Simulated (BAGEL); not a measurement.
# How long does B3LYP take for GeSiH5S?

GeSiH5S has 8 atoms, and is taken here with a charge of +1 and with spin multiplicity 1. A run at the B3LYP/def2-SVP level (93 basis functions) needed 14 s in BAGEL, on 1 thread of an Arm Neoverse V1.

Neighbour distances: Ge–S 2.23 Å, Si–S 2.12 Å, Ge–H 1.53 to 1.54 Å, Si–H 1.49 Å. Single points, computed with BAGEL 1.2.2. Settings: def2-SVP (93 functions); density fitting with qzvpp-jkfit. Each run used 1 thread of an Arm Neoverse V1.
- HF: 3.6 s; energy −2763.97231 hartree, HOMO–LUMO gap 9.10 eV
- B3LYP: 14 s; energy −2766.99376 hartree, HOMO–LUMO gap 3.21 eV
- PBE0: 14 s; energy −2766.38095 hartree, HOMO–LUMO gap 3.59 eV

At the same numerical settings on the same kind of machine, PBE0 took about 3.7 times as long as HF.

The B3LYP run was launched with `BAGEL_NUM_THREADS=1 BAGEL job.json > job.out`.

Each time is the wall time of a single run on a shared host, where other jobs can slow it. Results belong to these settings; their convergence is not shown here.
